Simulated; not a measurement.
# Timings for Li7H8: PBE, CCSD(T) and more

Li7H8 has 15 atoms, and is taken here with a charge of −1 and with spin multiplicity 1. A run at the CCSD(T)/def2-TZVPD level (191 basis functions) took 54 s, on 4 threads of an Arm Neoverse V2, building on an earlier run. Every run below took under a minute.

Neighbour distances: Li–Li 2.50 to 2.56 Å, Li–H 1.77 to 1.97 Å. Single points, computed with an electronic-structure code. Settings: no search from other starts. Each run used 4 threads of an Arm Neoverse V2.

| Method | Basis | Energy (hartree) | Correlation energy (hartree) | HOMO–LUMO gap (eV) | Wall time | Notes |
| --- | --- | --- | --- | --- | --- | --- |
| PBE-D4 | def2-TZVPD (191 functions) | −57.39084 | – | 3.03 | 2.3 s | started from an earlier run |
| B97M-V | def2-TZVPD (191 functions) | −57.82561 | – | 3.49 | 9.5 s | started from an earlier run |
| r²SCAN-D4 | def2-TZVPD (191 functions) | −57.52946 | – | 3.62 | 3.5 s | started from an earlier run |
| HF | 6-31G (79 functions) | −56.85338 | – | 9.31 | 0.30 s |  |
| B3LYP-D4 | def2-TZVPD (191 functions) | −57.68996 | – | 4.34 | 2.5 s | started from an earlier run |
| HSE06-D4 | def2-TZVPD (191 functions) | −57.42191 | – | 3.90 | 2.5 s | started from an earlier run |
| PBE0-D4 | def2-TZVPD (191 functions) | −57.43300 | – | 4.60 | 2.3 s | started from an earlier run |
| RPA@PBE | def2-TZVPD (191 functions) | −57.82471 | −0.95754 | – | 4.6 s | no frozen orbitals; started from an earlier run |
| CCSD(T) | def2-TZVPD (191 functions) | −57.41520 | −0.51836 | – | 54 s | no frozen orbitals; started from an earlier run |

No ratio to PBE-D4/def2-TZVPD is drawn for the higher levels, because of a start from an earlier run.

The CCSD(T)/def2-TZVPD run was launched with `dft run in.yaml --threads 4 --pin off --events-out ev --progress --plain --max-ram 3916MiB`.

Times are wall-clock times, each measured once on a host shared with other jobs, which makes it rough. The times of the program are those of a development build of December 2026. The results hold for the settings shown, and need not be converged.
